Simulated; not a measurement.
# How long does r²SCAN take for SnSiNH3?

SnSiNH3 (SMILES [NH]1[Si][SnH2]1) has 6 atoms, and is taken here as neutral and with spin multiplicity 1. A run at the r²SCAN-D4/def2-SVP level (73 basis functions) finished in 1.1 s, on 2 threads of an Arm Neoverse V1. Every run below took under ten seconds.

Neighbour distances include: Sn–Si 2.91 Å, Sn–N 2.53 Å, Si–N 1.61 Å, Sn–H 1.90 Å. Single points, run with an electronic-structure code. Each one ran with 2 threads of an Arm Neoverse V1.

| Method | Basis | Energy (hartree) | Wall time | Notes |
| --- | --- | --- | --- | --- |
| r²SCAN-D4 | def2-SVP (73 functions) | −560.17773 | 1.1 s | no search from other starts; core potential |
| HF | STO-3G (44 functions) | −6304.24372 | 0.32 s |  |

No ratio is drawn from the two times, since the runs differ in settings.

The r²SCAN-D4/def2-SVP run was launched with `dft run input.yaml --threads 2 --pin off --max-ram 4350MiB --events-out events.jsonl --progress --plain --runs-dir runs`.

Times are wall-clock times, each measured once on a host shared with other jobs, which makes it rough. The times of the program are those of a development build of December 2026. Unless noted, its times include a search for a lower state from other starts. Results belong to these settings; their convergence is not shown here.
